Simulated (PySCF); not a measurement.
C5H2FN at 3 levels of theory: results, times and hardware

C5H2FN (SMILES C#CC(C#N)=CF) has 9 atoms, and is taken here as neutral and with spin multiplicity 1. An NMR calculation at the HSE06/pcSseg-1 level (129 basis functions) finished in 16 s in PySCF, on 1 thread of an Arm Neoverse V1. Every run below took under a minute.

Neighbour distances: C–F 1.33 Å, C–N 1.14 Å, C–C 1.20 to 1.42 Å, C–H 1.05 to 1.08 Å. NMR calculations, computed with PySCF 2.14.0 (with in-house routines). Settings: density fitting. Hardware for each run: 1 thread of an Arm Neoverse V1.

Method  Basis                     Mean C shielding (ppm)  Mean H shielding (ppm)  HOMO–LUMO gap (eV)  Wall time  Notes
revPBE  pcJ-1 (209 functions)     72.3                    26.42                   3.78                24 s       also field gradients and a triplet excitation
HSE06   pcSseg-1 (129 functions)  73.7                    26.30                   4.97                16 s
PBE0    pcSseg-1 (129 functions)  74.5                    26.29                   5.74                17 s       also field gradients

No ratio to revPBE/pcJ-1 is drawn for HSE06/pcSseg-1 or PBE0/pcSseg-1, since the runs differ in settings.

Each time is the wall time of a single run on a host shared with other jobs, which makes it rough. The results hold for the settings shown, and need not be converged.
